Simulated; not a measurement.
# Timings for C4H2FN3: HF and r²SCAN

C4H2FN3 (SMILES C#Cc1n[nH]c(F)n1) has 10 atoms, and is taken here as neutral and with spin multiplicity 1. A run at the r²SCAN-D4/def2-SVP level (122 basis functions) finished in 2.9 s, on 2 threads of an Intel Xeon at 2.7 GHz.

Neighbour distances include: C–F 1.31 Å, N–N 1.34 Å, C–N 1.30 to 1.37 Å, C–C 1.20 to 1.41 Å. Single points, run with an electronic-structure code. Each run used 2 threads of an Intel Xeon at 2.7 GHz.

| Method | Basis | Energy (hartree) | Wall time | Notes |
| --- | --- | --- | --- | --- |
| r²SCAN-D4 | def2-SVP (122 functions) | −417.10232 | 2.9 s | no search from other starts |
| HF | STO-3G (42 functions) | −409.91683 | 0.37 s |  |

No cost ratio is given, since the runs differ in settings.

The r²SCAN-D4/def2-SVP run was launched with `dft run input.yaml --threads 2 --pin off --max-ram 4350MiB --events-out events.jsonl --progress --plain --runs-dir runs`.

Each time is the wall time of a single run on a shared host, where other jobs can slow it. The times of the program are those of a development build of December 2026. Unless noted, its times include a search for a lower state from other starts. Results belong to these settings; their convergence is not shown here.
